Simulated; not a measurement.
# K5AuP2 at 3 levels of theory: results, times and hardware

The system is a crystal of composition K5AuP2. A run at the HSE06 level (16 atoms, 6×6×2 k mesh) needed 18 min, on 6 threads of an Intel Xeon Platinum 8375C (Ice Lake).

Cell: 16 atoms, space group P6_3/mmc, edges of 5.640, 5.640 and 18.746 Å, angles of 90°, 90° and 120°, 32.28 Å³ per atom. Single points with forces, stress, DOS, Bader charges, populations and fields on a grid, run with an electronic-structure code. Settings: a 6×6×2 k mesh; no spin polarisation. Each one ran with 6 threads of an Intel Xeon Platinum 8375C (Ice Lake).

| Method | Basis | Gap (eV) | Pressure (GPa) | Largest force (eV/Å) | Wall time | Notes |
| --- | --- | --- | --- | --- | --- | --- |
| r²SCAN | PAW (an earlier set), 500 eV | 0.85 | 0.0 | 0.002 | 65 s | also bands on a path |
| HSE06 | PAW (an earlier set), 420 eV | 1.16 | 0.3 | 0.054 | 18 min | also bands on a path |
| PBE0 | PAW (an earlier set), 420 eV | 1.79 | 0.2 | 0.054 | 5.7 min |  |

No ratio to r²SCAN is drawn for HSE06 or PBE0, since the runs differ in settings.

Starting cell: 16 atoms, space group P6_3/mmc, edges of 5.636, 5.636 and 18.716 Å, angles of 90°, 90° and 120°, 32.18 Å³ per atom. Relaxation of cell and atoms, run with an electronic-structure code. Settings: plane waves to 500 eV with PAW (an earlier set); a 6×6×2 k mesh; no spin polarisation. r²SCAN took 55 s on 6 threads of an Intel Xeon Platinum 8375C (Ice Lake). Result: relaxed volume 32.28 Å³/atom, gap 0.85 eV.

The HSE06 run was launched with `dft run input.yaml --threads 6 --pin off --max-ram 14336MiB --backend cpu --events-out ev --progress --plain --runs-dir out`.

Each time is the wall time of a single run on a shared host, where other jobs can slow it. The times of the program are those of a development build of December 2026. Gaps are read on the k mesh, which can miss the band edges. The results hold for the settings shown, and need not be converged.
